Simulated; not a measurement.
# BSiH3 at 2 levels of theory: results, times and hardware

BSiH3 has 5 atoms, and is taken here as neutral and with spin multiplicity 1. A run at the r²SCAN-D4/def2-TZVP level (86 basis functions) needed 2.7 s, on 1 thread of an Arm Neoverse V2. Every run below took under ten seconds.

Neighbour distances: Si–H 1.48 Å, B–H 1.06 Å. No bond of normal length joins BH and SiH2, which come within 2.76 Å. Single point with forces, run with an electronic-structure code. Settings: def2-TZVP (86 functions). r²SCAN-D4 took 2.7 s on 1 thread of an Arm Neoverse V2. Result: energy −315.85744 hartree, dipole 1.25 D.

Another geometry was used too. Neighbour distances: Si–H 1.47 Å, B–H 1.05 Å. No bond of normal length joins BH and SiH2, which come within 2.73 Å. Single point with forces, run with an electronic-structure code. Settings: def2-TZVP (86 functions). HF took 0.72 s on 1 thread of an Intel Xeon Platinum 8375C (Ice Lake). Result: energy −315.09011 hartree, dipole 2.03 D.

The r²SCAN-D4 run was launched with `dft run input.yaml --threads 1 --pin off --max-ram 2560MiB --backend cpu --events-out ev --progress --plain --runs-dir out`.

Each time is the wall time of a single run on a host shared with other jobs, which makes it rough. The times of the program are those of a development build of December 2026. Unless noted, its times include a search for a lower state from other starts. The results hold for the settings shown, and need not be converged.
